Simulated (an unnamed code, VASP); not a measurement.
# What PBE and HSE06 cost for SnSe

The system is a crystal of composition SnSe. A run at the HSE06 level (2 atoms, 4×4×4 k mesh) needed 9.6 min in VASP, with 1 MPI rank on an AMD EPYC 9R45 (Zen 5).

Cell: 2 atoms, space group Pm-3m, edges of 3.665 Å, angles of 90°, 24.62 Å³ per atom. Single points, run with VASP 6.6.1. Settings: plane waves to 520 eV with PAW (Se, Sn_d); no spin polarisation.
- PBE (6×6×6 mesh): 20 s with 1 MPI rank on an Intel Xeon Platinum 8259CL (Cascade Lake); no gap, pressure 0.8 GPa
- r²SCAN (6×6×6 mesh; also fields on a grid): 68 s with 1 MPI rank on an AMD EPYC 7R43 (Zen 3); no gap, pressure 0.0 GPa
- HSE06 (4×4×4 mesh; also fields on a grid): 9.6 min with 1 MPI rank on an AMD EPYC 9R45 (Zen 5); no gap, pressure 0.1 GPa

No ratio to PBE is drawn for r²SCAN or HSE06, since the runs differ in hardware and settings. The times of r²SCAN and HSE06 include a first step with PBE, which took 14 s and 5.9 s.

Starting cell: 2 atoms, space group Pm-3m, edges of 3.182 Å, angles of 90°, 16.11 Å³ per atom. Relaxations of cell and atoms, computed with the unnamed code. Settings: a 6×6×6 k mesh; no spin polarisation. Each run used 1 thread of an Intel Xeon at 2.5 GHz (Skylake/Cascade Lake).
- PBE (plane waves to 420 eV with PAW): relaxed volume 24.91 Å³/atom, no gap
- r²SCAN (plane waves to 500 eV with PAW): relaxed volume 24.71 Å³/atom, no gap

Each step of the HSE06 run was launched with `mpirun -np 1 vasp_std > vasp.out`.

Times are wall-clock times, each measured once on a host shared with other jobs, which makes it rough. The unnamed code was a development build of December 2026. The results hold for the settings shown, and need not be converged.
